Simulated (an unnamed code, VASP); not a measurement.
# The cost of calculations on Co

The system is a periodic cell of composition Co. A run at the HSE06 level (1 atom, 7×7×7 k mesh) needed 4.8 min in the unnamed code, on 2 threads of an Intel Xeon Platinum 8259CL (Cascade Lake).

Cell: 1 atom, edges of 2.425, 2.437 and 2.401 Å, angles of 107.7°, 110.1° and 109.8°, 11.03 Å³ per atom. Single points with forces and stress, run with the unnamed code. Settings: spin-polarised.

| Method | Basis | k mesh | Gap (eV) | Pressure (GPa) | Net moment (μB) | Wall time | Hardware | Notes |
| --- | --- | --- | --- | --- | --- | --- | --- | --- |
| PBE | all-electron LAPW | 13×13×13 | none | 0.8 | 1.71 | 74 s | 2 threads, Arm Neoverse V2 | also populations |
| r²SCAN | PAW, 500 eV | 8×7×8 | none | −1.9 | 1.90 | 21 s | 2 threads, Arm Neoverse V1 | also DOS |
| HSE06 | PAW, 420 eV | 7×7×7 | none | 10.6 | 2.14 | 4.8 min | 2 threads, Intel Xeon Platinum 8259CL (Cascade Lake) | also bands on a path |
| PBE0 | PAW, 420 eV | 8×7×8 | none | 9.2 | 2.05 | 6.7 min | 2 threads, Arm Neoverse V1 | also DOS and fields on a grid |
| r²SCANh | PAW, 500 eV | 7×7×7 | none | 2.6 | 2.07 | 50 s | 1 × NVIDIA H100 + 2 threads, AMD EPYC 7R13 (Zen 3) |  |

No ratio to PBE is drawn for the higher levels, since the runs differ in hardware and settings.

Starting cell: 2 atoms, space group Fd-3m, edges of 3.484 Å, angles of 60°, 14.95 Å³ per atom. Relaxations of cell and atoms, run with VASP 6.6.1. Settings: plane waves to 600 eV with PAW (Co); an 11×11×11 k mesh.

| Method | Relaxed volume (Å³/atom) | Gap (eV) | Hardware | Notes |
| --- | --- | --- | --- | --- |
| revPBE | 15.14 | none | 1 MPI rank, AMD EPYC 9R45 (Zen 5) | no spin polarisation |
| r²SCAN | 14.24 | none | 1 MPI rank, AMD EPYC 9R45 (Zen 5) | no spin polarisation |
| r²SCAN | 14.20 | none | 1 × NVIDIA H100 + 1 MPI rank, AMD EPYC 7R13 (Zen 3) | spin-polarised; also populations |

The cell relaxes to 14.24 Å³ per atom with r²SCAN (CPU), against 15.14 with revPBE.

Starting cell: 1 atom, edges of 2.425, 2.437 and 2.401 Å, angles of 107.7°, 110.1° and 109.8°, 11.03 Å³ per atom. Relaxation of cell and atoms, computed with the unnamed code. Settings: plane waves to 420 eV with PAW; a 7×7×7 k mesh; spin-polarised. HSE06 took 11 min on 2 threads of an Intel Xeon Platinum 8259CL (Cascade Lake). Result: relaxed volume 11.69 Å³/atom, no gap, net moment 2.17 μB.

The HSE06 (single point) run was launched with `dft run input.yaml --threads 2 --pin off --max-ram 5632MiB --backend cpu --events-out ev --progress --plain --runs-dir out`.

Times are wall-clock times, each measured once on a shared host, where other jobs can slow it. Other jobs may have used the GPU too. The times of the unnamed code are those of a development build of December 2026. With spin, its times can include a search for a lower state. The 7×7×7 mesh is coarse, and a denser one would cost more. Some runs may not have reached the lowest state. Results belong to these settings; their convergence is not shown here.
